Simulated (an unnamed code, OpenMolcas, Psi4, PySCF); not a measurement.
# C3H6O at 15 levels of theory: results, times and hardware

C3H6O has 10 atoms, and is taken here with a charge of +1 and with spin multiplicity 2. A run at the CCSD(T)/cc-pVDZ level (86 basis functions) took 66 s in the unnamed code, on 1 thread of an Arm Neoverse V2.

Neighbour distances: C–O 1.20 Å, C–C 1.50 to 1.52 Å, C–H 1.09 to 1.11 Å. Single points, computed with the unnamed code. Settings: cc-pVDZ (86 functions); unrestricted. Each one ran with 1 thread of an Arm Neoverse V2.

| Method | Energy (hartree) | Correlation energy (hartree) | Wall time | Notes |
| --- | --- | --- | --- | --- |
| PBE | −192.55683 | – | 8.4 s |  |
| revPBE | −192.74752 | – | 8.4 s |  |
| r²SCAN | −192.68769 | – | 17 s |  |
| HF | −191.64904 | – | 2.6 s |  |
| B3LYP | −192.79472 | – | 11 s |  |
| HSE06 | −192.56038 | – | 12 s |  |
| ωB97M-V | −192.69811 | – | 98 s |  |
| B2PLYP | −192.58949 | – | 13 s | 4 frozen orbitals |
| MP2 | −192.19424 | −0.54520 | 2.9 s | 4 frozen orbitals |
| RPA@PBE | −192.53681 | −0.95310 | 17 s | 4 frozen orbitals |
| CCSD(T) | −192.27110 | −0.62206 | 66 s | 4 frozen orbitals |

No ratio to PBE is drawn for the higher levels, because of different settings or searches for a lower state. MP2 gives 88 % of the correlation energy of CCSD(T).

The geometry is the same as above. Single points, run with Psi4 1.11. Settings: cc-pVDZ (86 functions); unrestricted.

| Method | Energy (hartree) | Correlation energy (hartree) | Hardware | Notes |
| --- | --- | --- | --- | --- |
| PBE | −192.55683 | – | 1 thread, Intel Xeon 6975P-C (Granite Rapids) |  |
| r²SCAN | −192.68770 | – | 1 thread, AMD EPYC 9R45 (Zen 5) | also forces |
| HF | −191.64904 | – | 1 thread, Intel Xeon 6975P-C (Granite Rapids) | also forces |
| B3LYP | −192.79472 | – | 1 thread, AMD EPYC 7R43 (Zen 3) | also forces |
| DSD-PBEP86 | −192.38592 | – | 1 thread, Intel Xeon 6975P-C (Granite Rapids) | 4 frozen orbitals; density fitting for correlation |
| MP2 | −192.19424 | −0.54520 | 1 thread, Intel Xeon 6975P-C (Granite Rapids) | 4 frozen orbitals |
| MP3 | −192.23508 | −0.58604 | 1 thread, Intel Xeon 6975P-C (Granite Rapids) | 4 frozen orbitals |
| CCSD | −192.25197 | −0.60293 | 1 thread, Intel Xeon 6975P-C (Granite Rapids) | 4 frozen orbitals |

MP2 gives 90 % of the correlation energy of CCSD.

The geometry is the same as above. Single points, computed with PySCF 2.14.0. Settings: cc-pVDZ (86 functions); unrestricted.

| Method | Energy (hartree) | Correlation energy (hartree) | Hardware | Notes |
| --- | --- | --- | --- | --- |
| PBE | −192.55683 | – | 1 thread, Arm Neoverse V2 |  |
| r²SCAN | −192.68769 | – | 1 thread, Arm Neoverse V2 |  |
| PBE0 | −192.57041 | – | 1 thread, Arm Neoverse V2 |  |
| B2PLYP | −192.58949 | – | 1 thread, AMD EPYC 9R45 (Zen 5) | 4 frozen orbitals |
| CCSD(T) | −192.27110 | −0.62206 | 1 thread, Arm Neoverse V2 | 4 frozen orbitals |

The geometry is the same as above. Single points, computed with OpenMolcas 26.06. Settings: cc-pVDZ (86 functions). Each run used 1 thread of an Arm Neoverse V1.

| Method | Energy (hartree) | Notes |
| --- | --- | --- |
| PBE | −192.55683 | unrestricted |
| r²SCAN | −192.68768 | unrestricted |
| HF | −191.64904 | unrestricted |
| PBE0 | −192.57041 | unrestricted |
| CCSD(T) | −192.27118 | 4 frozen orbitals; restricted open-shell |

The CCSD(T) (unnamed code) run was launched with `dft run run.yaml --threads 1 --pin off --max-ram 3480MiB --events-out events.jsonl --progress --plain --runs-dir runs`.

Each time is the wall time of a single run on a shared host, where other jobs can slow it. The unnamed code was a development build of December 2026, and later builds may differ in speed. Unless noted, its times include a search for a lower state from other starts. Results belong to these settings; their convergence is not shown here.
